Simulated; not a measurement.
# Timings for CH4Ge: PBE, CCSDT(Q) and more

CH4Ge has 6 atoms, and is taken here as neutral and with spin multiplicity 5, which need not be its ground state. A run at the CCSDT(Q)/cc-pVDZ level (61 basis functions) took 63 s, on 1 thread of an Arm Neoverse V1. Every run below took under five minutes.

Neighbour distances: Ge–C 1.97 Å, Ge–H 1.55 Å, C–H 1.09 Å. Single points, run with an electronic-structure code. Settings: unrestricted. Each run used 1 thread of an Arm Neoverse V1.

| Method | Basis | Energy (hartree) | Correlation energy (hartree) | Dipole (D) | Wall time | Notes |
| --- | --- | --- | --- | --- | --- | --- |
| PBE | cc-pVDZ (61 functions) | −2116.74535 | – | – | 3.3 s |  |
| r²SCAN | cc-pVDZ (61 functions) | −2117.08721 | – | 2.14 | 8.5 s | also forces |
| HF | cc-pVDZ (61 functions) | −2115.20231 | – | – | 2.6 s |  |
| B3LYP | cc-pVDZ (61 functions) | −2117.16571 | – | – | 3.6 s |  |
| CAM-B3LYP | cc-pVDZ (61 functions) | −2117.20254 | – | – | 4.3 s |  |
| HSE06 | cc-pVDZ (61 functions) | −2116.80725 | – | – | 4.1 s |  |
| B2PLYP | cc-pVDZ (61 functions) | −2116.64275 | – | – | 3.9 s | 15 frozen orbitals |
| MP2 | 6-31G (46 functions) | −2114.98746 | −0.11328 | – | 0.60 s | 15 frozen orbitals; no search from other starts |
| RPA@PBE | cc-pVDZ (61 functions) | −2115.55974 | −0.38402 | – | 4.5 s | 15 frozen orbitals |
| CCSD(T) | cc-pVDZ (61 functions) | −2115.44220 | −0.23990 | – | 15 s | 15 frozen orbitals; also forces |
| CCSDT(Q) | cc-pVDZ (61 functions) | −2115.44371 | −0.24140 | – | 63 s | 15 frozen orbitals |

No ratio to PBE/cc-pVDZ is drawn for the higher levels, because of different settings or searches for a lower state. CCSDT(Q)/cc-pVDZ lies 1.51 millihartree below CCSD(T)/cc-pVDZ.

The CCSDT(Q)/cc-pVDZ run was launched with `dft run in.yaml --threads 1 --pin off --events-out ev --progress --plain --max-ram 2393MiB`.

Each time is the wall time of a single run on a host shared with other jobs, which makes it rough. The program was a development build of December 2026, and later builds may differ in speed. Unless noted, its times include a search for a lower state from other starts. The results hold for the settings shown, and need not be converged.
